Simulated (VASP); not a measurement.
Timings for FeAgO2: PBE and r²SCAN

The system is a supercell of composition FeAgO2. A run at the r²SCAN+U level (4 atoms, 7×7×3 k mesh) took 3.9 min in VASP, with 1 MPI rank on an Intel Xeon 6975P-C (Granite Rapids).

Cell: 4 atoms, edges of 3.097, 3.071 and 6.344 Å, angles of 75.2°, 102.8° and 119.2°, 12.65 Å³ per atom. Single points with forces and stress, computed with VASP 6.6.1. Settings: no spin polarisation.

Method    Basis                    k mesh         Gap (eV)  Pressure (GPa)  Largest force (eV/Å)  Wall time  Hardware                                                 Notes
PBE+U     PAW (Ag, Fe, O), 520 eV  7×7×3 shifted  none      7.5             5.442                 79 s       1 MPI rank, Intel Xeon Platinum 8488C (Sapphire Rapids)  U = 4.26 eV on Fe
r²SCAN+U  PAW (Ag, Fe, O), 580 eV  7×7×3          none      8.3             5.263                 3.9 min    1 MPI rank, Intel Xeon 6975P-C (Granite Rapids)          U = 5.23 eV on Fe

No cost ratio is given, since the runs differ in hardware and settings. The forces show that the atoms are well away from equilibrium. The time of r²SCAN+U includes a first step with PBE, which took 61 s.

Each step of the r²SCAN+U run was launched with:
    mpirun -np 1 vasp_std > vasp.out

Times are wall-clock times, each measured once on a shared host, where other jobs can slow it. Results belong to these settings; their convergence is not shown here.
